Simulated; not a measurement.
# What LDA and CCSD(T) cost for C6H15FO3Sn

C6H15FO3Sn (SMILES CC[O][Sn]([F])([O]CC)[O]CC) has 26 atoms, and is taken here as neutral and with spin multiplicity 1. A run at the CCSD(T)/def2-TZVPP level (570 basis functions) finished in 81 s, on one NVIDIA H100 GPU and 11 threads of an AMD EPYC 7R13 (Zen 3).

Neighbour distances include: Sn–F 1.91 Å, Sn–O 1.93 to 1.94 Å, C–O 1.42 Å, C–C 1.51 Å. Single points, computed with an electronic-structure code. Settings: core potential. Each run used one NVIDIA H100 GPU and 11 threads of an AMD EPYC 7R13 (Zen 3).

| Method | Basis | Energy (hartree) | Correlation energy (hartree) | HOMO–LUMO gap (eV) | Dipole (D) | Wall time | Notes |
| --- | --- | --- | --- | --- | --- | --- | --- |
| LDA | def2-TZVPP (570 functions) | −772.95474 | – | 3.62 | – | 1.9 s |  |
| revPBE-D4 | def2-TZVPP (570 functions) | −777.70068 | – | 3.94 | – | 2.0 s |  |
| B97M-V | def2-TZVPP (570 functions) | −777.68997 | – | 4.49 | – | 2.7 s |  |
| r²SCAN-D4 | def2-TZVPP (570 functions) | −777.57276 | – | 4.42 | 2.31 | 2.4 s | also forces |
| HSE06-D4 | def2-TZVPP (570 functions) | −777.14228 | – | 5.68 | – | 2.2 s |  |
| PBE0-D4 | def2-TZVPP (570 functions) | −777.17385 | – | 6.46 | – | 1.9 s |  |
| r²SCANh-D4 | def2-TZVPP (570 functions) | −777.53121 | – | 5.39 | – | 2.1 s |  |
| PBE-QIDH | def2-TZVPP (570 functions) | −776.89252 | – | – | – | 3.3 s | 14 frozen orbitals |
| MP2 | def2-QZVPP (1102 functions) | −776.33882 | −2.69123 | – | – | 6.5 s | 14 frozen orbitals |
| RPA@PBE | def2-TZVPP (570 functions) | −777.13129 | −3.66155 | – | – | 3.5 s | 14 frozen orbitals |
| CCSD(T) | def2-TZVPP (570 functions) | −776.09275 | −2.47617 | – | – | 81 s | 14 frozen orbitals |

No ratio to LDA/def2-TZVPP is drawn for the higher levels, because of different settings or a GPU on a shared host.

The CCSD(T)/def2-TZVPP run was launched with `dft run in.yaml --threads 11 --pin off --events-out ev --progress --plain --max-ram 120832MiB --backend cuda --devices 0, --max-vram 75GiB`.

Each time is the wall time of a single run on a shared host, where other jobs can slow it. The times of the program are those of a development build of December 2026. Unless noted, its times include a search for a lower state from other starts. Results belong to these settings; their convergence is not shown here.
